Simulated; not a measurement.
The cost of calculations on C3H2Zn

C3H2Zn has 6 atoms, and is taken here as neutral and with spin multiplicity 1. A run at the r²SCAN-D4/def2-SVP level (83 basis functions) finished in 1.5 s, on 2 threads of an Arm Neoverse V2. Every run below took under ten seconds.

Neighbour distances: Zn–C 1.98 Å, C–C 1.21 to 1.38 Å, C–H 1.05 to 1.10 Å. Single points, computed with an electronic-structure code. Each run used 2 threads of an Arm Neoverse V2.

Method     Basis                    Energy (hartree)  Wall time  Notes
r²SCAN-D4  def2-SVP (83 functions)  −1894.30506       1.5 s      no search from other starts
HF         STO-3G (35 functions)    −1870.45517       0.60 s

No ratio is drawn from the two times, since the runs differ in settings.

The r²SCAN-D4/def2-SVP run was launched with:
    dft run input.yaml --threads 2 --pin off --max-ram 4350MiB --events-out events.jsonl --progress --plain --runs-dir runs

Times are wall-clock times, each measured once on a host shared with other jobs, which makes it rough. The times of the program are those of a development build of December 2026. Unless noted, its times include a search for a lower state from other starts. Results belong to these settings; their convergence is not shown here.
